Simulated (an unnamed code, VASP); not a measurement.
# TaO3: results and run times by method

The system is a crystal of composition TaO3. A relaxation of cell and atoms at the r²SCAN level (4 atoms, 6×6×6 k mesh) finished in 1.7 min in the unnamed code, on 1 thread of an Arm Neoverse V2.

Starting cell: 4 atoms, space group Fm-3m, edges of 4.547 Å, angles of 60°, 16.61 Å³ per atom. Relaxation of cell and atoms, computed with the unnamed code. Further output: populations. Settings: plane waves to 500 eV with PAW; a 6×6×6 k mesh; spin-polarised. r²SCAN took 1.7 min on 1 thread of an Arm Neoverse V2. Result: relaxed volume 8.41 Å³/atom, no gap, net moment 1.00 μB.

Another cell: 4 atoms, space group Fm-3m, edges of 3.608 Å, angles of 60°, 8.30 Å³ per atom. Single point with fields on a grid, run with VASP 6.6.1. Settings: plane waves to 600 eV with PAW (O, Ta_pv); a 12×12×12 k mesh; no spin polarisation; PBEsol, with 1 MPI rank on an Intel Xeon. Result: no gap, pressure 0.3 GPa.

The r²SCAN run was launched with `dft run input.yaml --threads 1 --pin off --max-ram 3072MiB --backend cpu --events-out ev --progress --plain --runs-dir out`.

Times are wall-clock times, each measured once on a shared host, where other jobs can slow it. The times of the unnamed code are those of a development build of December 2026. Some runs may not have reached the lowest state. The results hold for the settings shown, and need not be converged.
